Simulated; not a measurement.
# C4H6BF3 at 3 levels of theory: results, times and hardware

C4H6BF3 (SMILES FCC1(B(F)F)CC1) has 14 atoms, and is taken here as neutral and with spin multiplicity 1. A run at the CCSD(T)/def2-SVP level (142 basis functions) finished in 38 s, on 4 threads of an Arm Neoverse V2. Every run below took under a minute.

Neighbour distances include: C–F 1.39 Å, B–F 1.33 Å, C–C 1.49 to 1.53 Å, B–C 1.54 Å. Single points, computed with an electronic-structure code. Hardware for each run: 4 threads of an Arm Neoverse V2.

| Method | Basis | Energy (hartree) | Correlation energy (hartree) | Wall time | Notes |
| --- | --- | --- | --- | --- | --- |
| MP2 | def2-TZVPP (332 functions) | −479.77455 | −1.50278 | 8.7 s | 8 frozen orbitals |
| CCSD(T) | def2-SVP (142 functions) | −478.95976 | −1.25733 | 38 s | 8 frozen orbitals |

No cost ratio is given, since the runs differ in settings.

Another geometry was used too. Neighbour distances include: C–F 1.38 Å, B–F 1.32 Å, C–C 1.48 to 1.52 Å, B–C 1.56 Å. Single point, computed with an electronic-structure code. Settings: def2-SVP (142 functions); no search from other starts. r²SCAN-D4 took 1.9 s on 4 threads of an Arm Neoverse V2. Result: energy −479.91662 hartree.

The CCSD(T)/def2-SVP run was launched with `dft run input.yaml --threads 4 --pin off --max-ram 7830MiB --events-out events.jsonl --progress --plain --runs-dir runs`.

Each time is the wall time of a single run on a shared host, where other jobs can slow it. The times of the program are those of a development build of December 2026. Unless noted, its times include a search for a lower state from other starts. The results hold for the settings shown, and need not be converged.
